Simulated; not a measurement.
The cost of calculations on W23AlS47

The system is a supercell of composition W23AlS47 with a charge of +1 per cell. A run at the HSE06 level (71 atoms, 1×1×1 shifted k mesh) took 2.0 min, on one NVIDIA H100 GPU and 4 threads of an AMD EPYC 7R13 (Zen 3), building on an earlier run.

Cell: 71 atoms, edges of 10.833, 10.833 and 12.165 Å, angles of 90°, 90° and 120°, 17.41 Å³ per atom. Single points with forces, computed with an electronic-structure code. Settings: spin-polarised; total moment held. Each one ran with one NVIDIA H100 GPU and 4 threads of an AMD EPYC 7R13 (Zen 3).

Method  Basis                         k mesh         Gap (eV)  Largest force (eV/Å)  Net moment (μB)  Wall time  Notes
PBE     PAW (an earlier set), 420 eV  2×2×2 shifted  none      0.227                 2.00             28 s       started from an earlier run; also populations, field gradients and analysis of states
r²SCAN  PAW (an earlier set), 500 eV  2×2×2 shifted  none      0.317                 2.00             18 s
HSE06   PAW (an earlier set), 420 eV  1×1×1 shifted  –         0.536                 –                2.0 min    started from an earlier run; also populations, field gradients and analysis of states

No ratio to PBE is drawn for r²SCAN or HSE06, since the runs differ in settings. At one k point in this cell, the results of HSE06 may be off.

Times are wall-clock times, each measured once on a shared host, where other jobs can slow it. Other jobs may have used the GPU too. The program was a development build of December 2026, and later builds may differ in speed. With spin, its times can include a search for a lower state. The results hold for the settings shown, and need not be converged.
